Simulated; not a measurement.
# What B97 and CAM-B3LYP cost for C5H4O3

C5H4O3 has 12 atoms, and is taken here with a charge of −1 and with spin multiplicity 2. A run at the CAM-B3LYP/aug-cc-pVTZ level (460 basis functions) finished in 1.9 min, on one NVIDIA H100 GPU and 2 threads of an AMD EPYC 7R13 (Zen 3).

Neighbour distances: C–O 1.20 to 1.36 Å, C–C 1.36 to 1.46 Å, O–H 0.97 Å, C–H 1.08 Å. Single points with forces, computed with an electronic-structure code.
- B97 (STO-3G, 44 functions; unrestricted): 1.5 s on 2 threads of an AMD EPYC 7R13 (Zen 3); energy −412.82384 hartree
- CAM-B3LYP (aug-cc-pVTZ, 460 functions; restricted open-shell): 1.9 min on one NVIDIA H100 GPU and 2 threads of an AMD EPYC 7R13 (Zen 3); energy −418.57540 hartree

No cost ratio is given, since the runs differ in hardware and settings.

The CAM-B3LYP/aug-cc-pVTZ run was launched with `dft run in.yaml --threads 2 --pin off --events-out ev --progress --plain --max-ram 32768MiB --backend cuda --devices 0, --max-vram 18GiB`.

Times are wall-clock times, each measured once on a host shared with other jobs, which makes it rough. Other jobs may have used the GPU too. The times of the program are those of a development build of December 2026. Unless noted, its times include a search for a lower state from other starts. The results hold for the settings shown, and need not be converged.
